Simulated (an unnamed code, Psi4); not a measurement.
# The cost of calculations on C2H6Ge

C2H6Ge (SMILES C[CH2][GeH]) has 9 atoms, and is taken here as neutral and with spin multiplicity 1. A run at the CCSD(T)/def2-TZVPP level (194 basis functions) finished in 14 s in the unnamed code, on 4 threads of an AMD EPYC 9R45 (Zen 5).

Neighbour distances: Ge–C 1.99 Å, C–C 1.52 Å, Ge–H 1.60 Å, C–H 1.09 to 1.10 Å. Single points, computed with the unnamed code. Each one ran with 4 threads of an AMD EPYC 9R45 (Zen 5).

| Method | Basis | Energy (hartree) | Correlation energy (hartree) | HOMO–LUMO gap (eV) | Dipole (D) | Wall time | Notes |
| --- | --- | --- | --- | --- | --- | --- | --- |
| BLYP-D4 | def2-TZVPP (194 functions) | −2156.83034 | – | 1.83 | – | 0.55 s |  |
| revPBE-D4 | def2-TZVPP (194 functions) | −2156.64331 | – | 1.93 | – | 0.55 s |  |
| B97M-V | def2-TZVPP (194 functions) | −2156.41886 | – | 2.25 | – | 1.9 s |  |
| r²SCAN-D4 | def2-TZVPP (194 functions) | −2156.74268 | – | 2.23 | 0.96 | 1.1 s | also forces |
| HSE06-D4 | def2-TZVPP (194 functions) | −2156.44249 | – | 2.98 | – | 0.85 s |  |
| PBE0-D4 | def2-TZVPP (194 functions) | −2156.44764 | – | 3.75 | – | 0.75 s |  |
| r²SCAN0-D4 | def2-TZVPP (194 functions) | −2156.71805 | – | 3.97 | – | 1.1 s |  |
| PBE-QIDH | def2-TZVPP (194 functions) | −2156.10042 | – | – | – | 1.6 s | 11 frozen orbitals |
| MP2 | def2-QZVPP (383 functions) | −2155.50282 | −0.87821 | – | – | 6.0 s | 11 frozen orbitals |
| RPA@PBE | def2-TZVPP (194 functions) | −2155.52491 | −0.98998 | – | – | 1.2 s | 11 frozen orbitals |
| CCSD(T) | def2-TZVPP (194 functions) | −2155.22863 | −0.64989 | – | – | 14 s | 11 frozen orbitals |

On like hardware and at like settings, PBE-QIDH/def2-TZVPP took about 0.84 times as long as B97M-V/def2-TZVPP, RPA@PBE/def2-TZVPP about 0.66 times and CCSD(T)/def2-TZVPP about 7.1 times. A ratio under one can come from fewer iterations or a quieter host. No ratio to B97M-V/def2-TZVPP is drawn for HSE06-D4/def2-TZVPP, PBE0-D4/def2-TZVPP or MP2/def2-QZVPP, because of different settings or a very short run.

Neighbour distances: Ge–C 1.99 Å, C–C 1.52 Å, Ge–H 1.60 Å, C–H 1.09 to 1.10 Å. Single points, computed with Psi4 1.11. Settings: density fitting. Each one ran with 2 threads of an Intel Xeon 6975P-C (Granite Rapids).

| Method | Basis | Energy (hartree) | Correlation energy (hartree) | HOMO–LUMO gap (eV) | Dipole (D) | Notes |
| --- | --- | --- | --- | --- | --- | --- |
| PBE-D4 | def2-TZVPP (194 functions) | −2156.38003 | – | 1.87 | 0.90 |  |
| r²SCAN-D4 | def2-TZVPP (194 functions) | −2156.74259 | – | 2.23 | 0.96 |  |
| B3LYP-D4 | def2-TZVPP (194 functions) | −2156.87380 | – | 3.34 | 0.82 |  |
| MP2 | def2-QZVPP (383 functions) | −2155.50258 | −0.87801 | – | – | 11 frozen orbitals; density fitting for correlation |
| CCSD(T) | def2-TZVPP (194 functions) | −2155.22898 | −0.65028 | – | – | 11 frozen orbitals; density fitting for correlation |

No ratio to PBE-D4/def2-TZVPP is drawn for the higher levels, since the runs differ in settings.

The CCSD(T)/def2-TZVPP (unnamed code) run was launched with `dft run in.yaml --threads 4 --pin off --events-out ev --progress --plain --max-ram 10444MiB`.

Each time is the wall time of a single run on a host shared with other jobs, which makes it rough. The unnamed code was a development build of December 2026, and later builds may differ in speed. Unless noted, its times include a search for a lower state from other starts. Results belong to these settings; their convergence is not shown here.
